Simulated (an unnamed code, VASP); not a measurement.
# What PBE and HSE06 cost for BaScO2F

The system is a crystal of composition BaScO2F. A run at the HSE06 level (5 atoms, 4×4×4 k mesh) took 39 s in the unnamed code, on 4 threads of an Arm Neoverse V1.

Cell: 5 atoms, space group P4/mmm, edges of 4.164, 4.164 and 4.161 Å, angles of 90°, 14.43 Å³ per atom. Single points with forces, stress and bands on a path, run with the unnamed code. Settings: no spin polarisation. Hardware for each run: 4 threads of an Arm Neoverse V1.

| Method | Basis | k mesh | Gap (eV) | Pressure (GPa) | Wall time | Notes |
| --- | --- | --- | --- | --- | --- | --- |
| PBE | PAW, 420 eV | 6×6×6 | 3.14 | 2.7 | 2.4 s |  |
| r²SCAN | PAW, 500 eV | 6×6×6 | 3.62 | 0.0 | 3.8 s |  |
| HSE06 | PAW, 420 eV | 4×4×4 | 4.84 | −0.3 | 39 s |  |
| PBE0 | PAW, 420 eV | 4×4×4 | 5.59 | −0.4 | 38 s | also fields on a grid |

No ratio to PBE is drawn for r²SCAN, HSE06 or PBE0, since the runs differ in settings.

Starting cell: 5 atoms, space group P4/mmm, edges of 4.207, 4.207 and 4.211 Å, angles of 90°, 14.91 Å³ per atom. Relaxations of cell and atoms, run with VASP 6.6.1. Settings: plane waves to 600 eV with PAW (Ba_sv, F, O, Sc_sv); a 6×6×6 k mesh; no spin polarisation.

| Method | Relaxed volume (Å³/atom) | Gap (eV) |
| --- | --- | --- |
| PBE | 14.89 | 3.00 |
| r²SCAN | 14.59 | 3.56 |

The cell relaxes to 14.59 Å³ per atom with r²SCAN, against 14.89 with PBE.

The HSE06 run was launched with `dft run input.yaml --threads 4 --pin off --max-ram 5529MiB --backend cpu --events-out ev --progress --plain --runs-dir out`.

Each time is the wall time of a single run on a host shared with other jobs, which makes it rough. The unnamed code was a development build of December 2026, and later builds may differ in speed. Gaps are read on the k mesh, which can miss the band edges. Results belong to these settings; their convergence is not shown here.
